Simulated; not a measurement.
# What PBE and r²SCAN cost for Ca4MoAl6O16

The system is a periodic cell of composition Ca4MoAl6O16. A run at the r²SCAN level (27 atoms, 3×3×3 k mesh) finished in 1.8 min, on 1 thread of an Arm Neoverse V1. Every run below took under five minutes.

Cell: 27 atoms, space group I-4, edges of 8.148 Å, angles of 110.1°, 110.1° and 108.3°, 15.42 Å³ per atom. Single points with forces, stress, populations and field gradients, run with an electronic-structure code. Settings: a 3×3×3 k mesh; no spin polarisation. Each one ran with 1 thread of an Arm Neoverse V1.
- PBE (plane waves to 420 eV with PAW): 58 s; gap 3.63 eV, pressure −0.7 GPa, largest force 0.695 eV/Å
- r²SCAN (plane waves to 500 eV with PAW): 1.8 min; gap 3.97 eV, pressure −4.0 GPa, largest force 1.087 eV/Å

No cost ratio is given, since the runs differ in settings. The forces show that the atoms are well away from equilibrium.

The r²SCAN run was launched with `dft run input.yaml --threads 1 --pin off --max-ram 2560MiB --backend cpu --events-out ev --progress --plain --runs-dir out`.

Times are wall-clock times, each measured once on a shared host, where other jobs can slow it. The program was a development build of December 2026, and later builds may differ in speed. Gaps are read on the k mesh, which can miss the band edges. Results belong to these settings; their convergence is not shown here.
